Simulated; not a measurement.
# Mg3H12S3 at 3 levels of theory: results, times and hardware

Mg3H12S3 has 18 atoms, and is taken here with a charge of −1 and with spin multiplicity 2. A run at the PBE0-D4/def2-TZVPD level (351 basis functions) took 53 s, on 4 threads of an Arm Neoverse V2.

Neighbour distances: Mg–S 2.87 Å, S–H 1.35 Å, Mg–H 1.72 to 1.73 Å. Single points, run with an electronic-structure code. Settings: def2-TZVPD (351 functions); unrestricted; no search from other starts. Hardware for each run: 4 threads of an Arm Neoverse V2.

| Method | Energy (hartree) | Wall time | Notes |
| --- | --- | --- | --- |
| PBE-D4 | −1801.08547 | 40 s | started from an earlier run |
| HF | −1798.32334 | 37 s | started from an earlier run |
| PBE0-D4 | −1801.24039 | 53 s |  |

No ratio to PBE-D4 is drawn for PBE0-D4, since the runs differ in settings. The highest filled level lies above zero in at least one run, where the extra charge is then held only by the finite basis.

The PBE0-D4 run was launched with `dft run in.yaml --threads 4 --pin off --events-out ev --progress --plain --max-ram 4787MiB`.

Times are wall-clock times, each measured once on a shared host, where other jobs can slow it. The times of the program are those of a development build of December 2026. Results belong to these settings; their convergence is not shown here.
